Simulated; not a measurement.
# CH5FGeO at 2 levels of theory: results, times and hardware

CH5FGeO (SMILES FC[O][GeH3]) has 9 atoms, and is taken here as neutral and with spin multiplicity 3, which need not be its ground state. A run at the ωB97X/6-31G level (64 basis functions) finished in 6.0 s, on 4 threads of an AMD EPYC 7B13 (Zen 3). Every run below took under a minute.

Neighbour distances include: Ge–O 1.73 Å, C–F 1.33 Å, C–O 1.31 Å, Ge–H 1.47 to 1.48 Å. The geometry need not be a minimum. Single point with forces, run with an electronic-structure code. Settings: 6-31G (64 functions); unrestricted. ωB97X took 6.0 s on 4 threads of an AMD EPYC 7B13 (Zen 3). Result: energy −2292.44548 hartree, dipole 4.30 D.

Another geometry was used too. Neighbour distances include: Ge–O 1.81 Å, C–F 1.38 Å, C–O 1.43 Å, Ge–H 1.52 to 1.81 Å. No bond of normal length joins CH4FGeO and H, which come within 1.34 Å. The geometry need not be a minimum. Single point with forces, run with an electronic-structure code. Settings: def2-TZVPD (216 functions); unrestricted. PBEsol took 20 s on 4 threads of an AMD EPYC 7B13 (Zen 3). Result: energy −2290.24388 hartree, dipole 0.56 D.

The ωB97X/6-31G run was launched with `dft run in.yaml --threads 4 --pin off --events-out ev --progress --plain --max-ram 10444MiB`.

Times are wall-clock times, each measured once on a shared host, where other jobs can slow it. The times of the program are those of a development build of December 2026. Unless noted, its times include a search for a lower state from other starts. Results belong to these settings; their convergence is not shown here.
